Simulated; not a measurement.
# How long does r²SCAN take for CH4ISi?

CH4ISi (SMILES [CH2][SiH2].[I]) has 7 atoms, and is taken here as neutral and with spin multiplicity 2. A run at the r²SCAN-D4/def2-SVP level (78 basis functions) took 1.5 s, on 1 thread of an AMD EPYC 9R45 (Zen 5). Every run below took under ten seconds.

Neighbour distances: Si–C 1.78 Å, Si–H 1.45 Å, C–H 1.08 Å. No bond of normal length joins CH4Si and I, which come within 2.86 Å. Single points, run with an electronic-structure code. Settings: unrestricted. Each run used 1 thread of an AMD EPYC 9R45 (Zen 5).
- r²SCAN-D4 (def2-SVP, 78 functions; no search from other starts; core potential): 1.5 s; energy −627.57495 hartree
- HF (STO-3G, 45 functions): 1.8 s; energy −7175.91627 hartree

No cost ratio is given, since the runs differ in settings. ⟨S²⟩ of the unrestricted determinant reaches 1.27, against 0.75 for a pure spin state.

The r²SCAN-D4/def2-SVP run was launched with `dft run input.yaml --threads 1 --pin off --max-ram 2610MiB --events-out events.jsonl --progress --plain --runs-dir runs`.

Each time is the wall time of a single run on a host shared with other jobs, which makes it rough. The times of the program are those of a development build of December 2026. Unless noted, its times include a search for a lower state from other starts. Results belong to these settings; their convergence is not shown here.
